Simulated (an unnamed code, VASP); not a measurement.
How long does r²SCAN take for Pt3ZnS4?

The system is a crystal of composition Pt3ZnS4. A relaxation of cell and atoms at the r²SCAN+rVV10 level (8 atoms, 6×6×6 k mesh) took 28 min in VASP, with 1 MPI rank on an Intel Xeon (Emerald Rapids).

Starting cell: 8 atoms, space group I-43m, edges of 5.378 Å, angles of 109.5°, 14.97 Å³ per atom. Relaxation of cell and atoms, run with VASP 6.6.1. Settings: plane waves to 550 eV with PAW (Pt, S, Zn); a 6×6×6 k mesh; no spin polarisation. r²SCAN+rVV10 took 28 min with 1 MPI rank on an Intel Xeon (Emerald Rapids). Result: relaxed volume 15.37 Å³/atom, no gap.

The time of r²SCAN+rVV10 includes a first relaxation with PBE, which took 3.6 min.

Starting cell: 8 atoms, space group P1, edges of 5.367, 5.404 and 5.379 Å, angles of 109.7°, 110.1° and 108.4°, 15.05 Å³ per atom. Relaxation of cell and atoms, computed with the unnamed code. Settings: plane waves to 420 eV with PAW; a 4×4×4 k mesh; no spin polarisation; PBEsol. Result: relaxed volume 18.97 Å³/atom, gap 0.28 eV.

Each step of the r²SCAN+rVV10 run was launched with:
    mpirun -np 1 vasp_std > vasp.out

Times are wall-clock times, each measured once on a shared host, where other jobs can slow it. The unnamed code was a development build of December 2026. Gaps are read on the k mesh, which can miss the band edges. The results hold for the settings shown, and need not be converged.
